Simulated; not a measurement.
How long does r²SCAN take for C2H5Al?

C2H5Al has 8 atoms, and is taken here as neutral and with spin multiplicity 1. A run at the r²SCAN-D4/def2-SVP level (71 basis functions) took 1.7 s, on 2 threads of an Intel Xeon at 2.5 GHz (Skylake/Cascade Lake). Every run below took under ten seconds.

Neighbour distances: Al–C 1.95 Å, C–C 1.21 Å, Al–H 1.55 to 1.56 Å, C–H 1.06 Å. No bond of normal length joins C2H3Al, H and H, which come within 0.81 Å. Single points, run with an electronic-structure code. Hardware for each run: 2 threads of an Intel Xeon at 2.5 GHz (Skylake/Cascade Lake).

Method     Basis                    Energy (hartree)  Wall time  Notes
r²SCAN-D4  def2-SVP (71 functions)  −321.30584        1.7 s      no search from other starts
HF         STO-3G (24 functions)    −316.57994        0.18 s

No cost ratio is given, since the runs differ in settings.

The r²SCAN-D4/def2-SVP run was launched with:
    dft run input.yaml --threads 2 --pin off --max-ram 4350MiB --events-out events.jsonl --progress --plain --runs-dir runs

Times are wall-clock times, each measured once on a host shared with other jobs, which makes it rough. The times of the program are those of a development build of December 2026. Unless noted, its times include a search for a lower state from other starts. The results hold for the settings shown, and need not be converged.
